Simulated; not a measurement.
# Ag5Cu3I8 at 2 levels of theory: results, times and hardware

The system is a periodic cell of composition Ag5Cu3I8. A run at the r²SCAN level (64 atoms, 1×1×1 shifted k mesh) needed 8.9 s, on one NVIDIA GB200 GPU and 8 threads of an Arm Neoverse V2. Every run below took under ten seconds.

Cell: 64 atoms, edges of 12.505 Å, angles of 90°, 30.55 Å³ per atom. Single point with forces, populations and analysis of states, computed with an electronic-structure code. Settings: plane waves to 500 eV with PAW; a 1×1×1 shifted k mesh; no spin polarisation; symmetry off. r²SCAN took 8.9 s on one NVIDIA GB200 GPU and 8 threads of an Arm Neoverse V2. Result: gap 2.32 eV, largest force 0.073 eV/Å.

Starting cell: 64 atoms, space group P1, edges of 12.514 Å, angles of 90°, 30.62 Å³ per atom. Relaxation of the atoms and part of the cell, run with an electronic-structure code. Further output: populations. Settings: plane waves to 420 eV with PAW; a 1×1×1 shifted k mesh; no spin polarisation; symmetry off. PBEsol took 9.6 s on one NVIDIA GB200 GPU and 8 threads of an Arm Neoverse V2. Result: relaxed volume 30.55 Å³/atom, gap 1.82 eV.

The r²SCAN run was launched with `dft run in.yaml --threads 8 --pin off --max-ram 118750MiB --runs-dir r --events-out ev --progress --plain --backend cuda --devices 0, --max-vram 170GiB`.

Each time is the wall time of a single run on a shared host, where other jobs can slow it. Other jobs may have used the GPU too. The program was a development build of December 2026, and later builds may differ in speed. Gaps are read on the k mesh, which can miss the band edges. The results hold for the settings shown, and need not be converged.
